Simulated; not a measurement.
# The cost of calculations on P7S2

P7S2 has 9 atoms, and is taken here with a charge of +1 and with spin multiplicity 1. A run at the CCSD(T)/def2-SVP level (162 basis functions) finished in 32 s, on 4 threads of an Arm Neoverse V1, building on an earlier run. Every run below took under a minute.

Neighbour distances: P–S 2.07 to 2.20 Å, P–P 2.19 to 2.66 Å. Single points, run with an electronic-structure code. Settings: no search from other starts; started from an earlier run. Each one ran with 4 threads of an Arm Neoverse V1.

| Method | Basis | Energy (hartree) | Correlation energy (hartree) | HOMO–LUMO gap (eV) | Wall time | Notes |
| --- | --- | --- | --- | --- | --- | --- |
| PBE-D4 | def2-TZVP (333 functions) | −3184.46075 | – | 1.83 | 8.5 s | also forces |
| r²SCAN-D4 | def2-TZVP (333 functions) | −3185.60192 | – | 1.97 | 16 s |  |
| B3LYP-D4 | def2-TZVP (333 functions) | −3185.98642 | – | 2.89 | 19 s |  |
| HSE06-D4 | def2-TZVP (333 functions) | −3184.61364 | – | 2.48 | 18 s |  |
| PBE0-D4 | def2-TZVP (333 functions) | −3184.67358 | – | 3.19 | 25 s |  |
| MP2 | def2-TZVP (333 functions) | −3181.48399 | −1.39352 | – | 20 s | 45 frozen orbitals |
| CCSD(T) | def2-SVP (162 functions) | −3180.16933 | −1.21096 | – | 32 s | 45 frozen orbitals |

No ratio to PBE-D4/def2-TZVP is drawn for the higher levels, since the runs differ in settings.

The CCSD(T)/def2-SVP run was launched with `dft run in.yaml --threads 4 --pin off --events-out ev --progress --plain --max-ram 4787MiB`.

Each time is the wall time of a single run on a host shared with other jobs, which makes it rough. The program was a development build of December 2026, and later builds may differ in speed. The results hold for the settings shown, and need not be converged.
